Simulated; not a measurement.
# The cost of calculations on VRhO4

The system is a crystal of composition VRhO4. A relaxation of cell and atoms at the r²SCAN level (12 atoms, 4×4×4 k mesh) took 2.9 min, on 1 thread of a virtual AMD Turin (Zen 5).

Starting cell: 12 atoms, space group I4_1md, edges of 5.504 Å, angles of 106.7°, 106.7° and 115.2°, 10.61 Å³ per atom. Relaxations of cell and atoms, computed with an electronic-structure code. Settings: a 4×4×4 k mesh; no spin polarisation.
- PBE (plane waves to 420 eV with PAW): 72 s on 1 thread of an Arm Neoverse V2; relaxed volume 10.39 Å³/atom, gap 0.46 eV
- r²SCAN (plane waves to 500 eV with PAW): 2.9 min on 1 thread of a virtual AMD Turin (Zen 5); relaxed volume 10.12 Å³/atom, gap 0.60 eV

No ratio is drawn from the two times, since the runs differ in hardware and settings.

The r²SCAN run was launched with `dft run input.yaml --threads 1 --pin off --max-ram 3072MiB --backend cpu --events-out ev --progress --plain --runs-dir out`.

Times are wall-clock times, each measured once on a shared host, where other jobs can slow it. The program was a development build of December 2026, and later builds may differ in speed. Gaps are read on the k mesh, which can miss the band edges. The results hold for the settings shown, and need not be converged.
